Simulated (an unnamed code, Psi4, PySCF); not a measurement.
# What PBE and PBE0 cost for C10ClCo2O9Rh

C10ClCo2O9Rh has 23 atoms, and is taken here as neutral and with spin multiplicity 1. A run at the PBE0/def2-SVP level (377 basis functions) finished in 99 s in the unnamed code, on 8 threads of an Arm Neoverse V1.

Neighbour distances include: Rh–Co 2.54 Å, Co–Co 2.44 Å, Rh–C 1.91 to 2.05 Å, Co–C 1.79 to 1.96 Å. Single points, run with the unnamed code.

| Method | Basis | Energy (hartree) | Correlation energy (hartree) | HOMO–LUMO gap (eV) | Dipole (D) | Wall time | Hardware | Notes |
| --- | --- | --- | --- | --- | --- | --- | --- | --- |
| PBE | STO-3G (167 functions) | −8874.06803 | – | 1.57 | 1.88 | 21 s | 8 threads, Arm Neoverse V1 | also forces |
| r²SCAN-D4 | def2-SVP (377 functions) | −4392.86999 | – | 2.45 | – | 9.3 s | 8 threads, Intel Xeon Platinum 8375C (Ice Lake) | no search from other starts; core potential |
| HF | STO-3G (167 functions) | −8865.24614 | – | 8.49 | 4.25 | 29 s | 8 threads, Arm Neoverse V1 | also forces |
| CAM-B3LYP | STO-3G (167 functions) | −8875.74257 | – | 6.73 | 2.46 | 42 s | 8 threads, Arm Neoverse V1 | also forces |
| PBE0 | def2-SVP (377 functions) | −4391.45821 | – | 4.28 | 0.38 | 99 s | 8 threads, Arm Neoverse V1 | core potential; also forces |
| RPA@B97M-V | ANO-RCC-MB (167 functions) | −9079.61650 | −2.83524 | – | – | 2.4 min | 8 threads, Arm Neoverse V1 | 48 frozen orbitals; low accuracy setting |

On like hardware and at like settings, CAM-B3LYP/STO-3G took about 2.0 times as long as PBE/STO-3G. No ratio to PBE/STO-3G is drawn for r²SCAN-D4/def2-SVP, PBE0/def2-SVP or RPA@B97M-V/ANO-RCC-MB, since the runs differ in hardware or settings.

The geometry is the same as above. Single points with forces, computed with PySCF 2.14.0. Settings: def2-SVP (377 functions); density fitting with def2-universal-jkfit; core potential.

| Method | Energy (hartree) | HOMO–LUMO gap (eV) | Dipole (D) |
| --- | --- | --- | --- |
| PBE | −4391.68978 | 2.25 | 0.82 |
| r²SCAN | −4392.85436 | 2.45 | 0.69 |
| PBE0 | −4391.45808 | 4.28 | 0.38 |

The geometry is the same as above. Single points, run with Psi4 1.11. Settings: density fitting; core potential.

| Method | Basis | Energy (hartree) | HOMO–LUMO gap (eV) | Dipole (D) |
| --- | --- | --- | --- | --- |
| B97-D3(BJ) | def2-SV(P) (356 functions) | −4394.19722 | 2.18 | 0.84 |
| BB1K | def2-TZVPP (815 functions) | −4394.80454 | 5.67 | 0.30 |

The PBE0/def2-SVP (unnamed code) run was launched with `dft run input.yaml --threads 8 --pin off --max-ram 17400MiB --events-out events.jsonl --progress --plain --runs-dir runs`.

Times are wall-clock times, each measured once on a host shared with other jobs, which makes it rough. The unnamed code was a development build of December 2026, and later builds may differ in speed. Unless noted, its times include a search for a lower state from other starts. Results belong to these settings; their convergence is not shown here.
